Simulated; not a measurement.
# Timings for CH3OTe: PBE, CCSD(T) and more

CH3OTe (SMILES [OH+]=C[TeH]) has 6 atoms, and is taken here with a charge of +1 and with spin multiplicity 1. A run at the CCSD(T)/def2-TZVPP level (154 basis functions) took 37 s, on 2 threads of an Arm Neoverse V1. Every run below took under a minute.

Neighbour distances include: C–Te 2.02 Å, C–O 1.28 Å, Te–H 1.66 Å, O–H 0.97 Å. Single points, run with an electronic-structure code. Settings: def2-TZVPP (154 functions); core potential. Each one ran with 2 threads of an Arm Neoverse V1.

| Method | Energy (hartree) | Correlation energy (hartree) | HOMO–LUMO gap (eV) | Wall time | Notes |
| --- | --- | --- | --- | --- | --- |
| PBE-D4 | −382.76390 | – | – | 1.4 s |  |
| r²SCAN-D4 | −382.93742 | – | – | 3.2 s |  |
| B3LYP-D4 | −382.98816 | – | – | 1.9 s |  |
| PBE0-D4 | −382.77571 | – | 4.99 | 1.9 s |  |
| ωB97M-V | −382.81539 | – | – | 6.0 s |  |
| CCSD(T) | −382.09644 | −0.86985 | – | 37 s | 6 frozen orbitals |

With matching settings and hardware, r²SCAN-D4 took about 2.2 times as long as PBE-D4, ωB97M-V about 4.1 times and CCSD(T) about 26 times.

The CCSD(T) run was launched with `dft run in.yaml --threads 2 --pin off --events-out ev --progress --plain --max-ram 4352MiB`.

Each time is the wall time of a single run on a host shared with other jobs, which makes it rough. The times of the program are those of a development build of December 2026. Unless noted, its times include a search for a lower state from other starts. The results hold for the settings shown, and need not be converged.
